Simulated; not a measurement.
# C7H7FO at 3 levels of theory: results, times and hardware

C7H7FO (SMILES O=CC1=C(F)C=CCC1) has 16 atoms, and is taken here as neutral and with spin multiplicity 1. A run at the CCSD(T)/def2-SVP level (161 basis functions) finished in 2.8 min, on 2 threads of an Arm Neoverse V2.

Neighbour distances: C–F 1.35 Å, C–O 1.23 Å, C–C 1.36 to 1.53 Å, C–H 1.10 to 1.13 Å. Single points, computed with an electronic-structure code. Each run used 2 threads of an Arm Neoverse V2.
- MP2 (def2-TZVPP, 377 functions; 9 frozen orbitals): 36 s; energy −445.17338 hartree, correlation energy −1.59161 hartree
- CCSD(T) (def2-SVP, 161 functions; 9 frozen orbitals): 2.8 min; energy −444.46500 hartree, correlation energy −1.39166 hartree

No ratio is drawn from the two times, since the runs differ in settings.

Another geometry was used too. Neighbour distances: C–F 1.33 Å, C–O 1.21 Å, C–C 1.33 to 1.53 Å, C–H 1.08 to 1.11 Å. Single point, run with an electronic-structure code. Settings: def2-SVP (161 functions); no search from other starts. r²SCAN-D4 took 5.1 s on 2 threads of an Arm Neoverse V2. Result: energy −445.41209 hartree, HOMO–LUMO gap 2.82 eV.

The CCSD(T)/def2-SVP run was launched with `dft run input.yaml --threads 2 --pin off --max-ram 5220MiB --events-out events.jsonl --progress --plain --runs-dir runs`.

Times are wall-clock times, each measured once on a shared host, where other jobs can slow it. The times of the program are those of a development build of December 2026. Unless noted, its times include a search for a lower state from other starts. Results belong to these settings; their convergence is not shown here.
